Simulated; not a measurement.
Na6La: results and run times by method

Na6La has 7 atoms, and is taken here with a charge of −1 and with spin multiplicity 1. A run at the MP2/def2-TZVPD level (253 basis functions) finished in 15 s, on 4 threads of an Arm Neoverse V2, building on an earlier run. Every run below took under a minute.

Neighbour distances: Na–La 3.62 to 3.85 Å, Na–Na 3.45 to 4.01 Å. Single points, computed with an electronic-structure code. Settings: def2-TZVPD (253 functions); no search from other starts; core potential; started from an earlier run. Each one ran with 4 threads of an Arm Neoverse V2.

Method      Energy (hartree)  Correlation energy (hartree)  HOMO–LUMO gap (eV)  Wall time  Notes
BLYP-D4     −1005.32425       –                             0.10                19 s
revPBE-D4   −1005.16974       –                             0.15                10 s
r²SCAN-D4   −1005.17159       –                             0.29                40 s
PBE0-D4     −1004.74999       –                             1.03                28 s
r²SCAN0-D4  −1005.09782       –                             1.11                50 s
MP2         −1003.57165       −1.34647                      –                   15 s       6 frozen orbitals

No ratio to BLYP-D4 is drawn for the higher levels, because of a start from an earlier run. The highest filled level lies above zero in at least one run, where the extra charge is then held only by the finite basis.

The MP2 run was launched with:
    dft run in.yaml --threads 4 --pin off --events-out ev --progress --plain --max-ram 4787MiB

Times are wall-clock times, each measured once on a shared host, where other jobs can slow it. The times of the program are those of a development build of December 2026. The results hold for the settings shown, and need not be converged.
